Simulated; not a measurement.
# C5H7NOSe: results and run times by method

C5H7NOSe (SMILES COc1n[se]cc1C) has 15 atoms, and is taken here as neutral and with spin multiplicity 1. A run at the r²SCAN-D4/def2-SVP level (165 basis functions) needed 2.2 s, on 4 threads of an Arm Neoverse V2. Every run below took under ten seconds.

Neighbour distances include: N–Se 1.78 Å, C–Se 1.85 Å, C–O 1.34 to 1.41 Å, C–N 1.30 Å. Single points, run with an electronic-structure code. Hardware for each run: 4 threads of an Arm Neoverse V2.
- r²SCAN-D4 (def2-SVP, 165 functions; no search from other starts): 2.2 s; energy −2725.53441 hartree
- HF (STO-3G, 60 functions): 0.30 s; energy −2692.22163 hartree

No ratio is drawn from the two times, since the runs differ in settings.

The r²SCAN-D4/def2-SVP run was launched with `dft run input.yaml --threads 4 --pin off --max-ram 7830MiB --events-out events.jsonl --progress --plain --runs-dir runs`.

Each time is the wall time of a single run on a shared host, where other jobs can slow it. The program was a development build of December 2026, and later builds may differ in speed. Unless noted, its times include a search for a lower state from other starts. Results belong to these settings; their convergence is not shown here.
